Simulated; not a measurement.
# The cost of calculations on GeN2H5F

GeN2H5F (SMILES N[NH2+][GeH-][F]) has 9 atoms, and is taken here as neutral and with spin multiplicity 1. A run at the CCSD(T)/def2-SVP level (99 basis functions) took 32 s, on 1 thread of an Intel Xeon at 2.5 GHz (Skylake/Cascade Lake). Every run below took under a minute.

Neighbour distances include: Ge–F 1.85 Å, Ge–N 2.19 Å, N–N 1.44 Å, Ge–H 1.61 Å. Single points, run with an electronic-structure code. Hardware for each run: 1 thread of an Intel Xeon at 2.5 GHz (Skylake/Cascade Lake).

| Method | Basis | Energy (hartree) | Correlation energy (hartree) | Wall time | Notes |
| --- | --- | --- | --- | --- | --- |
| MP2 | def2-TZVPP (211 functions) | −2287.63205 | −0.93773 | 22 s | 12 frozen orbitals |
| CCSD(T) | def2-SVP (99 functions) | −2286.97729 | −0.80912 | 32 s | 12 frozen orbitals |

No cost ratio is given, since the runs differ in settings.

Another geometry was used too. Neighbour distances include: Ge–F 1.85 Å, Ge–N 2.32 Å, N–N 1.42 Å, Ge–H 1.70 Å. Single point, computed with an electronic-structure code. Settings: def2-SVP (99 functions); no search from other starts. r²SCAN-D4 took 6.0 s on 1 thread of an Intel Xeon at 2.5 GHz (Skylake/Cascade Lake). Result: energy −2288.80660 hartree.

The CCSD(T)/def2-SVP run was launched with `dft run input.yaml --threads 1 --pin off --max-ram 2610MiB --events-out events.jsonl --progress --plain --runs-dir runs`.

Times are wall-clock times, each measured once on a shared host, where other jobs can slow it. The program was a development build of December 2026, and later builds may differ in speed. Unless noted, its times include a search for a lower state from other starts. Results belong to these settings; their convergence is not shown here.
